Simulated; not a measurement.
# CH2FSiZn: results and run times by method

CH2FSiZn (SMILES F[Si+]1[CH][ZnH-]1) has 6 atoms, and is taken here as neutral and with spin multiplicity 2. A run at the r²SCAN-D4/def2-SVP level (87 basis functions) finished in 2.7 s, on 2 threads of an Intel Xeon at 2.7 GHz. Every run below took under ten seconds.

Neighbour distances include: Zn–Si 2.71 Å, Zn–C 1.98 Å, Si–F 1.65 Å, Si–C 1.80 Å. Single points, run with an electronic-structure code. Settings: unrestricted. Each run used 2 threads of an Intel Xeon at 2.7 GHz.

| Method | Basis | Energy (hartree) | Wall time | Notes |
| --- | --- | --- | --- | --- |
| r²SCAN-D4 | def2-SVP (87 functions) | −2207.40702 | 2.7 s | no search from other starts |
| HF | STO-3G (39 functions) | −2179.52266 | 7.5 s |  |

No ratio is drawn from the two times, since the runs differ in settings. ⟨S²⟩ of the unrestricted determinant reaches 2.85, against 0.75 for a pure spin state.

The r²SCAN-D4/def2-SVP run was launched with `dft run input.yaml --threads 2 --pin off --max-ram 4350MiB --events-out events.jsonl --progress --plain --runs-dir runs`.

Each time is the wall time of a single run on a host shared with other jobs, which makes it rough. The times of the program are those of a development build of December 2026. Unless noted, its times include a search for a lower state from other starts. The results hold for the settings shown, and need not be converged.
